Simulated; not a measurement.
# What r²SCAN and CCSD(T) cost for GaN2H4Br

GaN2H4Br (SMILES N[NH][GaH][Br]) has 8 atoms, and is taken here as neutral and with spin multiplicity 1. A run at the CCSD(T)/def2-SVP level (112 basis functions) took 20 s, on 2 threads of an Arm Neoverse V1. Every run below took under a minute.

Neighbour distances include: Ga–Br 2.30 Å, Ga–N 1.81 Å, N–N 1.40 Å, Ga–H 1.55 Å. Single points, computed with an electronic-structure code. Each one ran with 2 threads of an Arm Neoverse V1.

| Method | Basis | Energy (hartree) | Correlation energy (hartree) | Wall time | Notes |
| --- | --- | --- | --- | --- | --- |
| MP2 | def2-TZVPP (214 functions) | −4607.90023 | −0.92440 | 7.2 s | 20 frozen orbitals |
| CCSD(T) | def2-SVP (112 functions) | −4607.09752 | −0.81849 | 20 s | 20 frozen orbitals |

No cost ratio is given, since the runs differ in settings.

Another geometry was used too. Neighbour distances include: Ga–Br 2.27 Å, Ga–N 1.84 Å, N–N 1.44 Å, Ga–H 1.54 Å. Single point, computed with an electronic-structure code. Settings: def2-SVP (112 functions); no search from other starts. r²SCAN-D4 took 2.7 s on 2 threads of an Arm Neoverse V1. Result: energy −4610.23113 hartree, HOMO–LUMO gap 4.31 eV.

The CCSD(T)/def2-SVP run was launched with `dft run input.yaml --threads 2 --pin off --max-ram 5220MiB --events-out events.jsonl --progress --plain --runs-dir runs`.

Each time is the wall time of a single run on a host shared with other jobs, which makes it rough. The times of the program are those of a development build of December 2026. Unless noted, its times include a search for a lower state from other starts. The results hold for the settings shown, and need not be converged.
